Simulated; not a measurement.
# Timings for GePNH5Cl: LDA, CCSD(T) and more

GePNH5Cl (SMILES [NH2][GeH]([PH2])[Cl]) has 9 atoms, and is taken here as neutral and with spin multiplicity 1. A run at the CCSD(T)/def2-TZVPP level (233 basis functions) needed 2.5 min, on 4 threads of an Arm Neoverse V1. Every run below took under five minutes.

Neighbour distances include: Ge–Cl 2.18 Å, Ge–P 2.31 Å, Ge–N 1.82 Å, Ge–H 1.53 Å. Single points, run with an electronic-structure code. Hardware for each run: 4 threads of an Arm Neoverse V1.

| Method | Basis | Energy (hartree) | Correlation energy (hartree) | HOMO–LUMO gap (eV) | Dipole (D) | Wall time | Notes |
| --- | --- | --- | --- | --- | --- | --- | --- |
| LDA | def2-TZVPP (233 functions) | −2930.04842 | – | 5.20 | – | 1.3 s |  |
| BLYP-D4 | def2-TZVPP (233 functions) | −2936.47561 | – | 5.20 | – | 2.1 s |  |
| B97M-V | def2-TZVPP (233 functions) | −2935.83378 | – | 5.92 | – | 11 s |  |
| r²SCAN-D4 | def2-TZVPP (233 functions) | −2936.34188 | – | 5.85 | 1.73 | 5.5 s | also forces |
| CAM-B3LYP-D4 | def2-TZVPP (233 functions) | −2936.55757 | – | 9.76 | – | 4.1 s |  |
| HSE06-D4 | def2-TZVPP (233 functions) | −2935.81821 | – | 6.72 | – | 3.9 s |  |
| PBE0-D4 | def2-TZVPP (233 functions) | −2935.83578 | – | 7.49 | – | 3.5 s |  |
| PBE-QIDH | def2-TZVPP (233 functions) | −2935.32655 | – | – | – | 6.0 s | 20 frozen orbitals |
| MP2 | def2-QZVPP (436 functions) | −2934.28329 | −1.12816 | – | – | 22 s | 20 frozen orbitals |
| RPA@PBE | def2-TZVPP (233 functions) | −2934.36190 | −1.34070 | – | – | 4.8 s | 20 frozen orbitals |
| CCSD(T) | def2-TZVPP (233 functions) | −2933.98539 | −0.89744 | – | – | 2.5 min | 20 frozen orbitals |

At the same numerical settings on the same kind of machine, PBE-QIDH/def2-TZVPP took about 4.6 times as long as LDA/def2-TZVPP, RPA@PBE/def2-TZVPP about 3.7 times and CCSD(T)/def2-TZVPP about 110 times. No ratio to LDA/def2-TZVPP is drawn for r²SCAN-D4/def2-TZVPP or MP2/def2-QZVPP, since the runs differ in settings.

The CCSD(T)/def2-TZVPP run was launched with `dft run in.yaml --threads 4 --pin off --events-out ev --progress --plain --max-ram 10444MiB`.

Each time is the wall time of a single run on a host shared with other jobs, which makes it rough. The program was a development build of December 2026, and later builds may differ in speed. Unless noted, its times include a search for a lower state from other starts. Results belong to these settings; their convergence is not shown here.
